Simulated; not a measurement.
# What PBE and CCSD(T) cost for Na2Se

Na2Se has 3 atoms, and is taken here as neutral and with spin multiplicity 1. A run at the CCSD(T)/def2-TZVPP level (112 basis functions) took 2.6 s, on 4 threads of an Arm Neoverse V1, building on an earlier run.

Neighbour distances: Na–Se 2.56 Å, Na–Na 4.14 Å. Single points, computed with an electronic-structure code. Settings: started from an earlier run. Each run used 4 threads of an Arm Neoverse V1.

| Method | Basis | Energy (hartree) | Correlation energy (hartree) | HOMO–LUMO gap (eV) | Wall time | Notes |
| --- | --- | --- | --- | --- | --- | --- |
| LDA | def2-TZVP (112 functions) | −2721.10008 | – | 1.38 | 0.50 s | no search from other starts |
| PBE-D4 | def2-TZVP (112 functions) | −2725.61908 | – | 1.32 | 0.90 s | no search from other starts |
| r²SCAN-D4 | def2-TZVP (112 functions) | −2726.13911 | – | 1.78 | 2.0 s | no search from other starts |
| HF | def2-TZVP (112 functions) | −2723.62187 | – | 5.88 | 0.65 s | no search from other starts |
| PBE0-D4 | def2-TZVP (112 functions) | −2725.72300 | – | 2.66 | 1.4 s |  |
| B2PLYP | def2-TZVP (112 functions) | −2725.69433 | – | – | 1.6 s | 11 frozen orbitals; no search from other starts |
| MP2 | def2-TZVP (112 functions) | −2724.23820 | −0.61628 | – | 0.70 s | 11 frozen orbitals; no search from other starts |
| RPA@PBE | def2-TZVP (112 functions) | −2724.51284 | −0.91858 | – | 1.5 s | 11 frozen orbitals; no search from other starts |
| CCSD(T) | def2-TZVPP (112 functions) | −2724.26772 | −0.64581 | – | 2.6 s | 11 frozen orbitals; no search from other starts |

No ratio to PBE-D4/def2-TZVP is drawn for the higher levels, because of different settings or a start from an earlier run.

The CCSD(T)/def2-TZVPP run was launched with `dft run in.yaml --threads 4 --pin off --events-out ev --progress --plain --max-ram 3916MiB`.

Each time is the wall time of a single run on a shared host, where other jobs can slow it. The program was a development build of December 2026, and later builds may differ in speed. Unless noted, its times include a search for a lower state from other starts. Results belong to these settings; their convergence is not shown here.
